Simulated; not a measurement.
# The cost of calculations on RbO3

The system is a crystal of composition RbO3. A relaxation of cell and atoms at the r²SCAN level (4 atoms, 4×4×4 k mesh) took 48 s, on 1 thread of an Arm Neoverse V2. Every run below took under five minutes.

Starting cell: 4 atoms, space group Fm-3m, edges of 4.883 Å, angles of 60°, 20.58 Å³ per atom. Relaxations of cell and atoms, computed with an electronic-structure code. Further output: populations. Settings: spin-polarised.

| Method | Basis | k mesh | Relaxed volume (Å³/atom) | Gap (eV) | Net moment (μB) | Wall time | Hardware | Notes |
| --- | --- | --- | --- | --- | --- | --- | --- | --- |
| PBE | PAW, 420 eV | 12×12×12 | 17.07 | none | 5.00 | 2.3 min | 1 thread, Arm Neoverse V1 | also fields on a grid |
| r²SCAN | PAW, 500 eV | 4×4×4 | 15.70 | none | 5.00 | 48 s | 1 thread, Arm Neoverse V2 |  |

No ratio is drawn from the two times, since the runs differ in hardware and settings.

The r²SCAN run was launched with `dft run input.yaml --threads 1 --pin off --max-ram 3072MiB --backend cpu --events-out ev --progress --plain --runs-dir out`.

Times are wall-clock times, each measured once on a shared host, where other jobs can slow it. The program was a development build of December 2026, and later builds may differ in speed. With spin, its times can include a search for a lower state. Some runs may not have reached the lowest state. The results hold for the settings shown, and need not be converged.
